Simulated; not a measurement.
Timings for LuPt2Si2: PBE, HSE06 and more

The system is a crystal of composition LuPt2Si2. A relaxation at fixed volume at the HSE06 level (5 atoms, 8×8×8 k mesh) finished in 13 min, on 4 threads of an Arm Neoverse V2.

Starting cell: 5 atoms, space group I4/mmm, edges of 5.961 Å, angles of 140.7°, 140.7° and 56.7°, 16.83 Å³ per atom. Relaxations of cell and atoms, computed with an electronic-structure code. Settings: an 8×8×8 k mesh; no spin polarisation. Each one ran with 8 threads of an Arm Neoverse V2.

Method  Basis        Relaxed volume (Å³/atom)  Gap (eV)  Wall time
PBE     PAW, 420 eV  17.06                     none      12 s
PBEsol  PAW, 420 eV  16.44                     none      13 s
r²SCAN  PAW, 500 eV  16.73                     none      24 s

No ratio to PBE is drawn for r²SCAN, since the runs differ in settings.

Starting cell: 5 atoms, space group I4/mmm, edges of 5.675 Å, angles of 137.2°, 137.2° and 62.2°, 16.70 Å³ per atom. Relaxation at fixed volume, computed with an electronic-structure code. Settings: plane waves to 420 eV with PAW; an 8×8×8 k mesh; no spin polarisation. HSE06 took 13 min on 4 threads of an Arm Neoverse V2. Result: no gap.

The HSE06 run was launched with:
    dft run input.yaml --threads 4 --pin off --max-ram 8192MiB --backend cpu --events-out ev --progress --plain --runs-dir out

Times are wall-clock times, each measured once on a shared host, where other jobs can slow it. The program was a development build of December 2026, and later builds may differ in speed. The results hold for the settings shown, and need not be converged.
